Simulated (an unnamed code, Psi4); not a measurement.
# Timings for CH3AlN: PBE, CCSD(T) and more

CH3AlN has 6 atoms, and is taken here with a charge of −1 and with spin multiplicity 1. A run at the CCSD(T)/def2-TZVPPD level (173 basis functions) took 9.5 s in the unnamed code, on 4 threads of an Arm Neoverse V2, building on an earlier run.

Neighbour distances: Al–C 2.02 Å, C–N 1.16 Å, Al–H 1.62 to 1.63 Å. Single points, computed with the unnamed code. Settings: no search from other starts; started from an earlier run. Hardware for each run: 4 threads of an Arm Neoverse V2.

| Method | Basis | Energy (hartree) | Correlation energy (hartree) | HOMO–LUMO gap (eV) | Wall time | Notes |
| --- | --- | --- | --- | --- | --- | --- |
| BLYP-D4 | def2-TZVPD (144 functions) | −337.17546 | – | 5.18 | 0.85 s |  |
| PBE-D4 | def2-TZVPD (144 functions) | −336.93233 | – | 5.28 | 0.70 s |  |
| B97M-V | def2-TZVPD (144 functions) | −337.13523 | – | 5.72 | 2.7 s |  |
| r²SCAN-D4 | def2-TZVPD (144 functions) | −337.10553 | – | 6.43 | 1.7 s | also forces |
| HF | def2-TZVPD (144 functions) | −336.07547 | – | 10.85 | 0.40 s |  |
| PBE0-D4 | def2-TZVPD (144 functions) | −336.95774 | – | 6.87 | 0.80 s |  |
| r²SCAN0-D4 | def2-TZVPD (144 functions) | −337.08577 | – | 7.66 | 1.6 s |  |
| ωB97X-V | def2-TZVPD (144 functions) | −337.12167 | – | 10.22 | 2.4 s |  |
| PBE-QIDH | def2-TZVPD (144 functions) | −336.85163 | – | – | 1.2 s | 7 frozen orbitals |
| MP2 | def2-TZVPD (144 functions) | −336.51403 | −0.43856 | – | 0.60 s | 7 frozen orbitals |
| RPA@PBE | def2-TZVPD (144 functions) | −336.78069 | −0.74027 | – | 1.4 s | 7 frozen orbitals |
| CCSD(T) | def2-TZVPPD (173 functions) | −336.56838 | −0.49253 | – | 9.5 s | 7 frozen orbitals |

No ratio to PBE-D4/def2-TZVPD is drawn for the higher levels, because of different settings or a start from an earlier run.

Another geometry was used too. Neighbour distances: Al–C 2.03 Å, C–N 1.16 Å, Al–H 1.61 to 1.62 Å. Single points, computed with Psi4 1.11.

| Method | Basis | Energy (hartree) | Correlation energy (hartree) | HOMO–LUMO gap (eV) | Notes |
| --- | --- | --- | --- | --- | --- |
| PBE | 6-31G** (61 functions) | −336.85260 | – | 6.27 |  |
| M06-L | aug-cc-pwCVTZ (262 functions) | −337.17639 | – | 4.97 | density fitting; also forces |
| HF | cc-pVDZ (61 functions) | −336.03099 | – | 14.22 |  |
| PBE0 | aug-cc-pVDZ (100 functions) | −336.91877 | – | 6.16 | also forces |
| B2PLYP-D3M(BJ) | jun-cc-pVDZ (73 functions) | −337.66678 | – | – | 7 frozen orbitals; ZORA; density fitting; density fitting for correlation |
| MP2 | cc-pVDZ (61 functions) | −336.39516 | −0.36418 | – | 7 frozen orbitals |

No ratio to PBE/6-31G** is drawn for the higher levels, since the runs differ in hardware or settings.

The CCSD(T)/def2-TZVPPD run was launched with `dft run in.yaml --threads 4 --pin off --events-out ev --progress --plain --max-ram 3916MiB`.

Times are wall-clock times, each measured once on a host shared with other jobs, which makes it rough. The unnamed code was a development build of December 2026, and later builds may differ in speed. The results hold for the settings shown, and need not be converged.
